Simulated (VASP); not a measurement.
# How long does r²SCAN take for I?

The system is a crystal of composition I. A run at the r²SCAN level (8 atoms, 4×4×4 k mesh) took 5.6 min in VASP, with 1 MPI rank on an AMD EPYC (Zen 5). Every run below took under ten minutes.

Cell: 8 atoms, space group Pm-3n, edges of 7.135 Å, angles of 90°, 45.41 Å³ per atom. Single points, computed with VASP 6.6.1. Settings: a 4×4×4 k mesh; no spin polarisation. Each run used 1 MPI rank on an AMD EPYC (Zen 5).
- PBEsol (plane waves to 500 eV with PAW (I)): 1.7 min; no gap, pressure −4.5 GPa
- r²SCAN (plane waves to 550 eV with PAW (I); also fields on a grid): 5.6 min; no gap, pressure −3.4 GPa

No cost ratio is given, since the runs differ in settings. The time of r²SCAN includes a first step with PBE, which took 1.8 min.

Each step of the r²SCAN run was launched with `mpirun -np 1 vasp_std > vasp.out`.

Each time is the wall time of a single run on a shared host, where other jobs can slow it. Results belong to these settings; their convergence is not shown here.
